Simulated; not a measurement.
How long does CCSDT(Q) take for CoHO?

CoHO has 3 atoms, and is taken here as neutral and with spin multiplicity 1. A run at the CCSDT(Q)/def2-TZVPP level (109 basis functions) took 39 s, on one NVIDIA H100 GPU and 2 threads of an AMD EPYC 7R13 (Zen 3).

Neighbour distances: Co–O 1.57 Å, Co–H 1.49 Å. Single points, computed with an electronic-structure code.

Method    Basis                       Energy (hartree)  Correlation energy (hartree)  Wall time  Hardware                                            Notes
PBE       def2-TZVPP (109 functions)  −1458.26023       –                             42 s       1 thread, AMD EPYC 7R13 (Zen 3)                     unrestricted
r²SCAN    def2-TZVPP (109 functions)  −1458.49974       –                             2.1 min    1 thread, AMD EPYC 7R13 (Zen 3)                     unrestricted
HF        def2-TZVPP (109 functions)  −1456.70534       –                             79 s       1 thread, AMD EPYC 7R13 (Zen 3)                     unrestricted
B3LYP     def2-TZVPP (109 functions)  −1458.57614       –                             44 s       1 thread, AMD EPYC 7R13 (Zen 3)                     unrestricted
PBE0      def2-TZVPP (109 functions)  −1458.20791       –                             69 s       1 thread, AMD EPYC 7R13 (Zen 3)                     unrestricted
ωB97M-V   def2-TZVPP (109 functions)  −1458.41163       –                             3.9 min    1 thread, AMD EPYC 7R13 (Zen 3)                     unrestricted
B2PLYP    def2-TZVPP (109 functions)  −1458.17721       –                             2.1 min    1 thread, AMD EPYC 7R13 (Zen 3)                     10 frozen orbitals; unrestricted
MP2       def2-SVP (50 functions)     −1456.75982       −0.35012                      28 s       1 thread, Arm Neoverse V1                           10 frozen orbitals; unrestricted; also forces
RPA@PBE   def2-TZVPP (109 functions)  −1457.55399       −1.05504                      55 s       1 thread, AMD EPYC 7R13 (Zen 3)                     10 frozen orbitals; unrestricted
CCSD      def2-mTZVP (60 functions)   −1457.08355       −0.52145                      1.2 s      1 thread, Arm Neoverse V1                           10 frozen orbitals; no search from other starts
CCSDT(Q)  def2-TZVPP (109 functions)  −1457.32424       −0.74232                      39 s       1 × NVIDIA H100 + 2 threads, AMD EPYC 7R13 (Zen 3)  10 frozen orbitals

No ratio to PBE/def2-TZVPP is drawn for the higher levels, because of different hardware or settings or searches for a lower state. ⟨S²⟩ of the unrestricted determinant reaches 1.87, against 0.00 for a pure spin state. The T1 diagnostic reaches 0.092, so coupled cluster is less dependable here than usual.

The CCSDT(Q)/def2-TZVPP run was launched with:
    dft run in.yaml --threads 2 --pin off --events-out ev --progress --plain --max-ram 23808MiB --backend cuda --devices 0, --max-vram 18GiB

Times are wall-clock times, each measured once on a host shared with other jobs, which makes it rough. Other jobs may have used the GPU too. The times of the program are those of a development build of December 2026. Unless noted, its times include a search for a lower state from other starts. Results belong to these settings; their convergence is not shown here.
